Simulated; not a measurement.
# What r²SCAN and CCSD(T) cost for C4H3Cl2FO2

C4H3Cl2FO2 (SMILES O=C(O)C(F)C=C(Cl)Cl) has 12 atoms, and is taken here as neutral and with spin multiplicity 1. A run at the CCSD(T)/def2-SVP level (149 basis functions) took 44 s, on 4 threads of an Arm Neoverse V1. Every run below took under a minute.

Neighbour distances include: C–Cl 1.73 Å, C–F 1.37 Å, C–O 1.20 to 1.34 Å, C–C 1.34 to 1.53 Å. Single points, run with an electronic-structure code. Each run used 4 threads of an Arm Neoverse V1.

| Method | Basis | Energy (hartree) | Correlation energy (hartree) | Wall time | Notes |
| --- | --- | --- | --- | --- | --- |
| MP2 | def2-TZVPP (343 functions) | −1323.26897 | −1.72074 | 12 s | 17 frozen orbitals |
| CCSD(T) | def2-SVP (149 functions) | −1322.17661 | −1.42960 | 44 s | 17 frozen orbitals |

No ratio is drawn from the two times, since the runs differ in settings.

Another geometry was used too. Neighbour distances include: C–Cl 1.72 Å, C–F 1.37 Å, C–O 1.19 to 1.33 Å, C–C 1.33 to 1.54 Å. Single point, run with an electronic-structure code. Settings: def2-SVP (149 functions); no search from other starts. r²SCAN-D4 took 2.2 s on 4 threads of an Arm Neoverse V1. Result: energy −1324.05028 hartree.

The CCSD(T)/def2-SVP run was launched with `dft run input.yaml --threads 4 --pin off --max-ram 7830MiB --events-out events.jsonl --progress --plain --runs-dir runs`.

Each time is the wall time of a single run on a host shared with other jobs, which makes it rough. The times of the program are those of a development build of December 2026. Unless noted, its times include a search for a lower state from other starts. The results hold for the settings shown, and need not be converged.
